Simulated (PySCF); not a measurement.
# C7H5NO2 at 3 levels of theory: results, times and hardware

C7H5NO2 (SMILES c1coc(-c2ccon2)c1) has 15 atoms, and is taken here as neutral and with spin multiplicity 1. An NMR calculation at the PBE0/pcSseg-1 level (195 basis functions) took 31 s in PySCF, on 1 thread of an Arm Neoverse V1. Every run below took under a minute.

Neighbour distances include: N–O 1.35 Å, C–O 1.34 to 1.35 Å, C–N 1.32 Å, C–C 1.36 to 1.44 Å. NMR calculations with field gradients, computed with PySCF 2.14.0 (with in-house routines). Settings: density fitting. Hardware for each run: 1 thread of an Arm Neoverse V1.

| Method | Basis | Mean C shielding (ppm) | Mean H shielding (ppm) | HOMO–LUMO gap (eV) | Wall time | Notes |
| --- | --- | --- | --- | --- | --- | --- |
| HSE06 | 6-31G-J (140 functions) | 51.5 | 25.16 | 4.74 | 33 s | continuum solvent, dimethylsulfoxide; also a triplet excitation |
| PBE0 | pcSseg-1 (195 functions) | 48.2 | 24.17 | 5.46 | 31 s |  |
| X3LYP | cc-pVDZ (165 functions) | 63.8 | 24.54 | 5.22 | 24 s |  |

No ratio to HSE06/6-31G-J is drawn for PBE0/pcSseg-1 or X3LYP/cc-pVDZ, since the runs differ in settings.

Times are wall-clock times, each measured once on a host shared with other jobs, which makes it rough. The results hold for the settings shown, and need not be converged.
